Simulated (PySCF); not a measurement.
# How long does PBE0 take for C5H11O?

C5H11O (SMILES [CH2-]C(O)C(C)C) has 17 atoms, and is taken here with a charge of −1 and with spin multiplicity 1. An NMR calculation at the PBE0/pcSseg-1 level (157 basis functions) finished in 15 s in PySCF, on 1 thread of an Arm Neoverse V1.

Neighbour distances: C–O 1.46 Å, C–C 1.49 to 1.55 Å, O–H 0.97 Å, C–H 1.10 to 1.11 Å. NMR calculation, computed with PySCF 2.14.0 (with in-house routines). Settings: pcSseg-1 (157 functions); density fitting. PBE0 took 15 s on 1 thread of an Arm Neoverse V1. Result: mean C shielding 153.6 ppm, mean H shielding 30.48 ppm, HOMO–LUMO gap 4.06 eV.

The geometry is the same as above. Single point, run with PySCF 2.14.0 (with in-house routines). Settings: ma-def2-TZVP (276 functions); density fitting; continuum solvent, dimethylsulfoxide. ωB97X-D3(BJ) took 25 s on 1 thread of an Arm Neoverse V1. Result: energy −272.66164 hartree, HOMO–LUMO gap 7.58 eV.

Times are wall-clock times, each measured once on a shared host, where other jobs can slow it. The results hold for the settings shown, and need not be converged.
